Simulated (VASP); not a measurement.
# What PBE and r²SCAN cost for LiAlH4

The system is a periodic cell of composition LiAlH4. A run at the r²SCAN level (24 atoms, 4×5×4 k mesh) needed 25 min in VASP, with 1 MPI rank on an Intel Xeon Platinum 8259CL (Cascade Lake).

Cell: 24 atoms, space group Pnma, edges of 6.551, 5.403 and 6.776 Å, angles of 90°, 9.99 Å³ per atom. Single points with forces, stress and field gradients, run with VASP 6.6.1. Settings: plane waves to 520 eV with PAW (Al, H, Li_sv); a 4×5×4 k mesh; no spin polarisation. Each one ran with 1 MPI rank on an Intel Xeon Platinum 8259CL (Cascade Lake).
- PBE: 17 min; gap 3.93 eV, largest force 0.046 eV/Å
- r²SCAN: 25 min; gap 4.52 eV, largest force 0.159 eV/Å

No cost ratio is given, since the runs differ in settings. The gap is 0.59 eV wider with r²SCAN than with PBE. The time of r²SCAN includes a first step with PBE, which took 4.3 min.

Each step of the r²SCAN run was launched with `mpirun -np 1 vasp_std > vasp.out`.

Each time is the wall time of a single run on a shared host, where other jobs can slow it. Gaps are read on the k mesh, which can miss the band edges. The results hold for the settings shown, and need not be converged.
